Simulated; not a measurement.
# The cost of calculations on LiSiH3

LiSiH3 has 5 atoms, and is taken here as neutral and with spin multiplicity 3, which need not be its ground state. A run at the CCSD(T)/def2-QZVPP level (195 basis functions) took 23 s, on 4 threads of an Arm Neoverse V2. Every run below took under five minutes.

Neighbour distances: Li–Si 2.46 Å, Si–H 1.50 Å. Single points, computed with an electronic-structure code. Settings: unrestricted.

| Method | Basis | Energy (hartree) | Correlation energy (hartree) | Wall time | Hardware | Notes |
| --- | --- | --- | --- | --- | --- | --- |
| BLYP | def2-QZVPP (195 functions) | −298.69206 | – | 22 s | 1 thread, Arm Neoverse V2 |  |
| PBE | def2-QZVPP (195 functions) | −298.52151 | – | 23 s | 1 thread, Arm Neoverse V2 |  |
| B97M-V | def2-QZVPP (195 functions) | −298.64853 | – | 88 s | 1 thread, Arm Neoverse V2 |  |
| r²SCAN | def2-QZVPP (195 functions) | −298.66771 | – | 59 s | 1 thread, Arm Neoverse V2 |  |
| HF | def2-QZVPP (195 functions) | −298.04314 | – | 7.5 s | 1 thread, Arm Neoverse V2 |  |
| B3LYP | def2-QZVPP (195 functions) | −298.73560 | – | 25 s | 1 thread, Arm Neoverse V2 |  |
| PBE0 | def2-QZVPP (195 functions) | −298.55619 | – | 29 s | 1 thread, Arm Neoverse V2 |  |
| ωB97M-V | def2-QZVPP (195 functions) | −298.64439 | – | 53 s | 1 thread, Arm Neoverse V2 |  |
| B2PLYP | def2-QZVPP (195 functions) | −298.55877 | – | 16 s | 1 thread, Arm Neoverse V2 | 6 frozen orbitals |
| CCSD(T) | def2-TZVPP (103 functions) | −298.18380 | −0.15084 | 7.5 s | 1 × NVIDIA H100 + 2 threads, AMD EPYC 7R13 (Zen 3) | 6 frozen orbitals |
| CCSD(T) | def2-QZVPP (195 functions) | −298.20074 | −0.15760 | 23 s | 4 threads, Arm Neoverse V2 | 6 frozen orbitals |

No ratio to PBE/def2-QZVPP is drawn for the higher levels, because of different hardware or settings or searches for a lower state.

The CCSD(T)/def2-QZVPP run was launched with `dft run in.yaml --threads 4 --pin off --events-out ev --progress --plain --max-ram 9574MiB`.

Each time is the wall time of a single run on a host shared with other jobs, which makes it rough. Other jobs may have used the GPU too. The program was a development build of December 2026, and later builds may differ in speed. Unless noted, its times include a search for a lower state from other starts. The results hold for the settings shown, and need not be converged.
